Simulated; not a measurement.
# MgSi2H5 at 2 levels of theory: results, times and hardware

MgSi2H5 (SMILES [SiH2+][MgH-][SiH2+]) has 8 atoms, and is taken here with a charge of +1 and with spin multiplicity 1. A run at the r²SCAN-D4/def2-SVP level (79 basis functions) took 4.5 s, on 1 thread of an Intel Xeon at 2.5 GHz (Skylake/Cascade Lake).

Neighbour distances: Mg–Si 2.73 Å, Si–H 1.49 Å, Mg–H 1.61 Å. Single points, run with an electronic-structure code. Each one ran with 1 thread of an Intel Xeon at 2.5 GHz (Skylake/Cascade Lake).
- r²SCAN-D4 (def2-SVP, 79 functions; no search from other starts): 4.5 s; energy −781.32944 hartree
- HF (STO-3G, 32 functions): 0.50 s; energy −770.98671 hartree

No ratio is drawn from the two times, since the runs differ in settings.

The r²SCAN-D4/def2-SVP run was launched with `dft run input.yaml --threads 1 --pin off --max-ram 2610MiB --events-out events.jsonl --progress --plain --runs-dir runs`.

Each time is the wall time of a single run on a shared host, where other jobs can slow it. The program was a development build of December 2026, and later builds may differ in speed. Unless noted, its times include a search for a lower state from other starts. The results hold for the settings shown, and need not be converged.
